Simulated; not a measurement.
# NaSiH3Te: results and run times by method

NaSiH3Te has 6 atoms, and is taken here as neutral and with spin multiplicity 1. A run at the CCSD(T)/def2-TZVPP level (166 basis functions) needed 54 s, on 2 threads of an Arm Neoverse V2.

Neighbour distances include: Si–Te 2.45 Å, Na–Te 2.82 Å, Na–Si 3.10 Å, Si–H 1.49 to 1.52 Å. Single points, computed with an electronic-structure code. Settings: def2-TZVPP (166 functions); core potential. Each run used 2 threads of an Arm Neoverse V2.

| Method | Energy (hartree) | Correlation energy (hartree) | HOMO–LUMO gap (eV) | Wall time | Notes |
| --- | --- | --- | --- | --- | --- |
| PBE-D4 | −721.41073 | – | – | 2.0 s |  |
| r²SCAN-D4 | −721.73689 | – | – | 4.3 s |  |
| B3LYP-D4 | −721.82242 | – | – | 2.8 s |  |
| PBE0-D4 | −721.47731 | – | 3.55 | 3.1 s |  |
| ωB97M-V | −721.61259 | – | – | 11 s |  |
| CCSD(T) | −720.40494 | −0.78951 | – | 54 s | 10 frozen orbitals |

With matching settings and hardware, r²SCAN-D4 took about 2.2 times as long as PBE-D4, ωB97M-V about 5.6 times and CCSD(T) about 27 times.

The CCSD(T) run was launched with `dft run in.yaml --threads 2 --pin off --events-out ev --progress --plain --max-ram 4352MiB`.

Each time is the wall time of a single run on a host shared with other jobs, which makes it rough. The program was a development build of December 2026, and later builds may differ in speed. Unless noted, its times include a search for a lower state from other starts. Results belong to these settings; their convergence is not shown here.
